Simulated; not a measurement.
# B2SiH5F: results and run times by method

B2SiH5F (SMILES B[Si+]([BH3-])F) has 9 atoms, and is taken here as neutral and with spin multiplicity 1. A run at the r²SCAN-D4/def2-SVP level (85 basis functions) finished in 1.3 s, on 2 threads of an Arm Neoverse V1. Every run below took under ten seconds.

Neighbour distances: Si–F 1.64 Å, B–Si 1.93 to 1.95 Å, B–H 1.17 to 1.20 Å. Single points, computed with an electronic-structure code. Each one ran with 2 threads of an Arm Neoverse V1.

| Method | Basis | Energy (hartree) | Wall time | Notes |
| --- | --- | --- | --- | --- |
| r²SCAN-D4 | def2-SVP (85 functions) | −441.67068 | 1.3 s | no search from other starts |
| HF | STO-3G (29 functions) | −435.23099 | 0.10 s |  |

No ratio is drawn from the two times, since the runs differ in settings.

The r²SCAN-D4/def2-SVP run was launched with `dft run input.yaml --threads 2 --pin off --max-ram 4350MiB --events-out events.jsonl --progress --plain --runs-dir runs`.

Times are wall-clock times, each measured once on a host shared with other jobs, which makes it rough. The times of the program are those of a development build of December 2026. Unless noted, its times include a search for a lower state from other starts. The results hold for the settings shown, and need not be converged.
